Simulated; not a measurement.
How long does RPA@PBE take for W3?

W3 has 3 atoms, and is taken here with a charge of −1 and with spin multiplicity 4, which need not be its ground state. A run at the RPA@PBE/def2-TZVPD level (129 basis functions) took 7.0 s, on 4 threads of an Arm Neoverse V2, building on an earlier run. Every run below took under five minutes.

Neighbour distances: W–W 2.27 to 2.38 Å. Single points, run with an electronic-structure code. Settings: def2-TZVPD (129 functions); unrestricted; no search from other starts; core potential; started from an earlier run. Each one ran with 4 threads of an Arm Neoverse V2.

Method      Energy (hartree)  Correlation energy (hartree)  Wall time  Notes
PBE-D4      −201.28747        –                             4.2 s
revPBE-D4   −201.38215        –                             6.5 s
r²SCAN-D4   −201.22623        –                             9.5 s
B3LYP-D4    −201.17934        –                             7.5 s
r²SCAN0-D4  −201.01872        –                             25 s
ωB97M-V     −200.75831        –                             67 s
RPA@PBE     −200.43594        −1.70253                      7.0 s      no frozen orbitals

No ratio to PBE-D4 is drawn for the higher levels, because of a start from an earlier run. The highest filled level lies above zero in at least one run, where the extra charge is then held only by the finite basis. ⟨S²⟩ of the unrestricted determinant reaches 4.65, against 3.75 for a pure spin state.

The RPA@PBE run was launched with:
    dft run in.yaml --threads 4 --pin off --events-out ev --progress --plain --max-ram 3916MiB

Each time is the wall time of a single run on a shared host, where other jobs can slow it. The program was a development build of December 2026, and later builds may differ in speed. The results hold for the settings shown, and need not be converged.
